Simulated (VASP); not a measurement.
# What PBE and HSE06 cost for EuCd

The system is a crystal of composition EuCd. A run at the HSE06 level (2 atoms, 4×4×4 k mesh) took 11 min in VASP, with 4 MPI ranks on an Intel Xeon Platinum 8559C (Emerald Rapids).

Cell: 2 atoms, space group Pm-3m, edges of 3.917 Å, angles of 90°, 30.05 Å³ per atom. Single points with populations, run with VASP 6.6.1. Settings: spin-polarised.

| Method | Basis | k mesh | Gap (eV) | Pressure (GPa) | Net moment (μB) | Wall time | Hardware | Notes |
| --- | --- | --- | --- | --- | --- | --- | --- | --- |
| PBE | PAW (Cd, Eu), 600 eV | 4×4×4 | none | 0.3 | 7.23 | 30 s | 1 MPI rank, Intel Xeon 6975P-C (Granite Rapids) | also fields on a grid |
| r²SCAN | PAW (Cd, Eu), 520 eV | 7×7×7 | none | −0.1 | 7.26 | 3.6 min | 1 MPI rank, AMD EPYC (Zen 5) |  |
| HSE06 | PAW (Cd, Eu), 520 eV | 4×4×4 | none | 1.7 | 7.68 | 11 min | 4 MPI ranks, Intel Xeon Platinum 8559C (Emerald Rapids) |  |

No ratio to PBE is drawn for r²SCAN or HSE06, since the runs differ in hardware and settings. The times of r²SCAN and HSE06 include a first step with PBE, which took 46 s and 20 s.

Each step of the HSE06 run was launched with `mpirun -np 4 vasp_std > vasp.out`.

Each time is the wall time of a single run on a shared host, where other jobs can slow it. The results hold for the settings shown, and need not be converged.
